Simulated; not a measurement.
# Timings for KLiGeH2F: PBE, CCSD(T) and more

KLiGeH2F has 6 atoms, and is taken here with a charge of −1 and with spin multiplicity 1. A run at the CCSD(T)/aug-pcseg-1 level (123 basis functions) finished in 97 s, on 1 thread of an Intel Xeon at 2.5 GHz (Skylake/Cascade Lake).

Neighbour distances: K–Ge 3.40 Å, Ge–F 1.87 Å, K–Li 2.74 Å. No bond of normal length joins KLiGeF, H and H, which come within 2.16 Å. Single points, run with an electronic-structure code. Settings: aug-pcseg-1 (123 functions). Hardware for each run: 1 thread of an Intel Xeon at 2.5 GHz (Skylake/Cascade Lake).

| Method | Energy (hartree) | Correlation energy (hartree) | Wall time | Notes |
| --- | --- | --- | --- | --- |
| PBE-D3(BJ) | −2784.54695 | – | 13 s |  |
| RPBE | −2785.03019 | – | 18 s |  |
| B97M-V | −2784.59448 | – | 81 s |  |
| LC-ωPBE | −2784.67587 | – | 17 s |  |
| r²SCAN0-D4 | −2785.01364 | – | 22 s |  |
| r²SCANh-D3(BJ) | −2785.04358 | – | 22 s |  |
| B2PLYP | −2784.48483 | – | 30 s | 15 frozen orbitals |
| CCSD(T) | −2782.68231 | −0.53289 | 97 s | 15 frozen orbitals |

At the same numerical settings on the same kind of machine, B2PLYP took about 1.8 times as long as LC-ωPBE. No ratio to LC-ωPBE is drawn for CCSD(T), since the runs differ in settings.

The CCSD(T) run was launched with `dft run in.yaml --threads 1 --pin off --max-ram 2610MiB --events-out events.jsonl --progress --plain --runs-dir runs`.

Each time is the wall time of a single run on a shared host, where other jobs can slow it. The times of the program are those of a development build of December 2026. Unless noted, its times include a search for a lower state from other starts. The results hold for the settings shown, and need not be converged.
